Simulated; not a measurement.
# Timings for C2H22Si8: PBE and PBE0

C2H22Si8 (SMILES C[SiH2][SiH2][SiH2][SiH2][SiH2][SiH2][SiH2][SiH2]C) has 32 atoms, and is taken here as neutral and with spin multiplicity 3, which need not be its ground state. A run at the PBE0-D4/def2-SVP level (282 basis functions) took 68 s, on 6 threads of an Intel Xeon at 2.5 GHz. Every run below took under five minutes.

Neighbour distances: Si–Si 2.35 to 2.36 Å, Si–C 1.90 Å, Si–H 1.51 Å, C–H 1.11 Å. Single points, computed with an electronic-structure code. Settings: def2-SVP (282 functions); unrestricted; no search from other starts. Each run used 6 threads of an Intel Xeon at 2.5 GHz.
- PBE-D4 (started from an earlier run): 50 s; energy −2403.11647 hartree
- PBE0-D4: 68 s; energy −2403.37000 hartree

No ratio is drawn from the two times, since the runs differ in settings.

The PBE0-D4 run was launched with `dft run in.yaml --threads 6 --pin off --events-out ev --progress --plain --max-ram 7833MiB`.

Times are wall-clock times, each measured once on a shared host, where other jobs can slow it. The times of the program are those of a development build of December 2026. The results hold for the settings shown, and need not be converged.
